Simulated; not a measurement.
# MgF at 10 levels of theory: results, times and hardware

MgF has 2 atoms, and is taken here with a charge of +1 and with spin multiplicity 3, which need not be its ground state. A run at the CCSD(T)/def2-QZVPP level (120 basis functions) finished in 15 s, on 4 threads of an Arm Neoverse V1. Every run below took under a minute.

No bond of normal length joins F and Mg, which come within 2.55 Å. Single points, run with an electronic-structure code. Settings: def2-QZVPP (120 functions); unrestricted.

| Method | Energy (hartree) | Correlation energy (hartree) | Wall time | Hardware | Notes |
| --- | --- | --- | --- | --- | --- |
| BLYP | −299.57983 | – | 7.5 s | 1 thread, Arm Neoverse V1 |  |
| PBE | −299.35382 | – | 6.0 s | 1 thread, Arm Neoverse V1 |  |
| B97M-V | −299.49522 | – | 14 s | 1 thread, Arm Neoverse V1 |  |
| r²SCAN | −299.51008 | – | 7.5 s | 1 thread, Arm Neoverse V1 |  |
| HF | −298.78909 | – | 3.7 s | 1 thread, Arm Neoverse V1 |  |
| B3LYP | −299.59711 | – | 4.3 s | 1 thread, Arm Neoverse V1 |  |
| PBE0 | −299.37855 | – | 4.3 s | 1 thread, Arm Neoverse V1 |  |
| ωB97M-V | −299.54067 | – | 17 s | 1 thread, Arm Neoverse V1 |  |
| B2PLYP | −299.42049 | – | 7.5 s | 1 thread, Arm Neoverse V1 | 6 frozen orbitals |
| CCSD(T) | −299.02689 | −0.23779 | 15 s | 4 threads, Arm Neoverse V1 | 6 frozen orbitals |

No ratio to PBE is drawn for the higher levels, because of different hardware or searches for a lower state.

The CCSD(T) run was launched with `dft run in.yaml --threads 4 --pin off --events-out ev --progress --plain --max-ram 9574MiB`.

Each time is the wall time of a single run on a host shared with other jobs, which makes it rough. The times of the program are those of a development build of December 2026. Unless noted, its times include a search for a lower state from other starts. The results hold for the settings shown, and need not be converged.
